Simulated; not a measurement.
# How long does r²SCAN take for C2H4AlP?

C2H4AlP (SMILES [CH3][AlH][C]#P) has 8 atoms, and is taken here as neutral and with spin multiplicity 1. A run at the r²SCAN-D4/def2-SVP level (84 basis functions) finished in 2.1 s, on 2 threads of an Intel Xeon at 2.5 GHz (Skylake/Cascade Lake).

Neighbour distances: C–P 1.57 Å, Al–C 1.94 to 1.99 Å, Al–H 1.55 Å, C–H 1.10 Å. Single points, computed with an electronic-structure code. Hardware for each run: 2 threads of an Intel Xeon at 2.5 GHz (Skylake/Cascade Lake).
- r²SCAN-D4 (def2-SVP, 84 functions; no search from other starts): 2.1 s; energy −662.01305 hartree, HOMO–LUMO gap 3.88 eV
- HF (STO-3G, 32 functions): 0.35 s; energy −653.00729 hartree

No ratio is drawn from the two times, since the runs differ in settings.

The r²SCAN-D4/def2-SVP run was launched with `dft run input.yaml --threads 2 --pin off --max-ram 4350MiB --events-out events.jsonl --progress --plain --runs-dir runs`.

Each time is the wall time of a single run on a shared host, where other jobs can slow it. The times of the program are those of a development build of December 2026. Unless noted, its times include a search for a lower state from other starts. Results belong to these settings; their convergence is not shown here.
